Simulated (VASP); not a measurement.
# What PBE and r²SCAN cost for Ta2InBiO8

The system is a periodic cell of composition Ta2InBiO8. A run at the r²SCAN level (24 atoms, 4×3×3 k mesh) took 8.9 min in VASP, on one NVIDIA H100 GPU and 4 MPI ranks on an AMD EPYC 7R13 (Zen 3). Every run below took under ten minutes.

Cell: 24 atoms, space group P-1, edges of 5.429, 7.669 and 7.920 Å, angles of 78.7°, 89.1° and 88.5°, 13.47 Å³ per atom. Single points with forces, stress and field gradients, run with VASP 6.6.1. Settings: no spin polarisation. Each one ran with one NVIDIA H100 GPU and 4 MPI ranks on an AMD EPYC 7R13 (Zen 3).
- PBE (plane waves to 520 eV with PAW (Bi_d, In_d, O, Ta_pv); 4×3×3 shifted mesh): 3.8 min; gap 2.82 eV, pressure −0.5 GPa, largest force 0.188 eV/Å
- r²SCAN (plane waves to 580 eV with PAW (Bi_d, In_d, O, Ta_pv); 4×3×3 mesh): 8.9 min; gap 3.25 eV, pressure −5.7 GPa, largest force 0.438 eV/Å

No cost ratio is given, since the runs differ in settings. The time of r²SCAN includes a first step with PBE, which took 4.4 min. A busy host probably lengthened the runs of PBE and r²SCAN.

Each step of the r²SCAN run was launched with `mpirun -np 4 vasp_std > vasp.out`.

Times are wall-clock times, each measured once on a shared host, where other jobs can slow it. Other jobs may have used the GPU too. Gaps are read on the k mesh, which can miss the band edges. Results belong to these settings; their convergence is not shown here.
